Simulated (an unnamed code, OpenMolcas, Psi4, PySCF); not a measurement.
The cost of calculations on SiH2S2

SiH2S2 (SMILES S[Si]S) has 5 atoms, and is taken here as neutral and with spin multiplicity 1. A run at the MP2/def2-TZVP level (123 basis functions) finished in Psi4, on 1 thread of an AMD EPYC 7571.

Neighbour distances: Si–S 2.14 to 2.15 Å, S–H 1.34 to 1.35 Å. Single points, computed with the unnamed code.

Method           Basis                       Energy (hartree)  Correlation energy (hartree)  HOMO–LUMO gap (eV)  Dipole (D)  Wall time  Hardware                                                 Notes
BLYP-D3(BJ)-ATM  pcseg-2 (130 functions)     −1089.68551       –                             –                   –           1.9 s      1 thread, Intel Xeon Platinum 8488C (Sapphire Rapids)    scalar-relativistic
r²SCAN           pcseg-2 (130 functions)     −1087.07665       –                             3.38                1.19        15 s       1 thread, Intel Xeon Platinum 8488C (Sapphire Rapids)    also forces
HF               def2-SVPD (94 functions)    −1084.85942       –                             10.35               –           1.2 s      1 thread, AMD EPYC 9R45 (Zen 5)
B3LYP            6-31G* (61 functions)       −1087.10197       –                             4.59                1.32        9.0 s      1 thread, Intel Xeon Platinum 8488C (Sapphire Rapids)    also forces
PBE0             def2-QZVPD (300 functions)  −1086.78101       –                             4.89                1.00        26 s       2 threads, Intel Xeon at 2.5 GHz (Skylake/Cascade Lake)  also forces
MP2              def2-SVPD (94 functions)    −1085.22741       −0.36799                      –                   –           1.5 s      1 thread, AMD EPYC 9R45 (Zen 5)                          15 frozen orbitals
SC-NEVPT2(4,3)   3-21G (43 functions)        −1082.19796       –                             –                   –           5.1 s      1 thread, Intel Xeon Platinum 8488C (Sapphire Rapids)    density fitting; scalar-relativistic
CCSD(T)          def2-SVPD (94 functions)    −1085.28748       −0.42806                      –                   –           48 s       1 thread, Intel Xeon Platinum 8488C (Sapphire Rapids)    15 frozen orbitals; also forces

On like hardware and at like settings, MP2/def2-SVPD took about 1.2 times as long as HF/def2-SVPD. No ratio to HF/def2-SVPD is drawn for the other higher levels, since the runs differ in hardware and settings. MP2/def2-SVPD gives 86 % of the correlation energy of CCSD(T)/def2-SVPD.

The geometry is the same as above. Single points, computed with Psi4 1.11.

Method      Basis                      Energy (hartree)  Correlation energy (hartree)  HOMO–LUMO gap (eV)  Dipole (D)  Hardware                                                     Notes
r²SCAN      pcseg-2 (130 functions)    −1087.07666       –                             3.38                1.19        1 thread, AMD EPYC 7R13 (Zen 3)
HF          def2-SVP (64 functions)    −1084.84410       –                             10.43               1.35        1 thread, Intel Xeon 6975P-C (Granite Rapids)                also forces
PBE0        def2-SVP (64 functions)    −1086.36675       –                             4.96                1.32        1 thread, AMD EPYC 7R13 (Zen 3)
DSD-PBEP86  def2-SVPD (94 functions)   −1085.84851       –                             –                   –           1 thread, Intel Xeon Platinum 8223CL (Skylake/Cascade Lake)  15 frozen orbitals; density fitting for correlation
MP2         def2-TZVP (123 functions)  −1085.66513       −0.44173                      –                   –           1 thread, AMD EPYC 7571                                      15 frozen orbitals
MP3         def2-SVPD (94 functions)   −1085.26692       −0.40751                      –                   –           1 thread, Intel Xeon Platinum 8223CL (Skylake/Cascade Lake)  15 frozen orbitals
CCSD(T)     def2-SVPD (94 functions)   −1085.28748       −0.42806                      –                   –           1 thread, Intel Xeon 6975P-C (Granite Rapids)                15 frozen orbitals

No ratio to r²SCAN/pcseg-2 is drawn for the higher levels, since the runs differ in hardware or settings.

The geometry is the same as above. Single points, run with PySCF 2.14.0.

Method   Basis                      Energy (hartree)  Correlation energy (hartree)  HOMO–LUMO gap (eV)  Dipole (D)  Hardware                                                Notes
r²SCAN   pcseg-2 (130 functions)    −1087.07665       –                             3.38                1.19        1 thread, Intel Xeon at 2.5 GHz (Skylake/Cascade Lake)  also forces
HF       def2-SVP (64 functions)    −1084.84410       –                             10.43               1.35        1 thread, Intel Xeon at 2.5 GHz (Skylake/Cascade Lake)  also forces
M06-2X   def2-TZVP (123 functions)  −1087.08879       –                             6.69                1.10        1 thread, Intel Xeon at 2.5 GHz (Skylake/Cascade Lake)  also forces
MP2      def2-TZVP (123 functions)  −1085.66513       −0.44173                      –                   –           1 thread, Intel Xeon at 2.5 GHz (Skylake/Cascade Lake)  15 frozen orbitals; also forces
CCSD(T)  def2-SVP (64 functions)    −1085.24300       −0.39890                      –                   –           1 thread, Arm Neoverse V1                               15 frozen orbitals

No ratio to r²SCAN/pcseg-2 is drawn for M06-2X/def2-TZVP, MP2/def2-TZVP or CCSD(T)/def2-SVP, since the runs differ in hardware or settings. A busy host probably lengthened the runs of M06-2X/def2-TZVP and MP2/def2-TZVP.

The geometry is the same as above. Single points, computed with OpenMolcas 26.06. Each one ran with 1 thread of an AMD EPYC 7R43 (Zen 3).

Method   Basis                      Energy (hartree)  Correlation energy (hartree)  HOMO–LUMO gap (eV)  Dipole (D)  Notes
r²SCAN   pcseg-2 (130 functions)    −1087.07662       –                             3.38                1.19        also forces
HF       def2-SVP (64 functions)    −1084.84410       –                             10.43               1.35        also forces
PBE0     def2-SVP (64 functions)    −1086.36675       –                             4.96                1.32        also forces
MP2      def2-TZVP (123 functions)  −1085.66513       −0.44173                      –                   –           15 frozen orbitals
CCSD(T)  def2-SVPD (94 functions)   −1085.28748       −0.42806                      –                   –           15 frozen orbitals

The MP2/def2-TZVP (Psi4) run was launched with:
    python calc.py

Times are wall-clock times, each measured once on a host shared with other jobs, which makes it rough. The times of the unnamed code are those of a development build of December 2026. Unless noted, its times include a search for a lower state from other starts. Results belong to these settings; their convergence is not shown here.
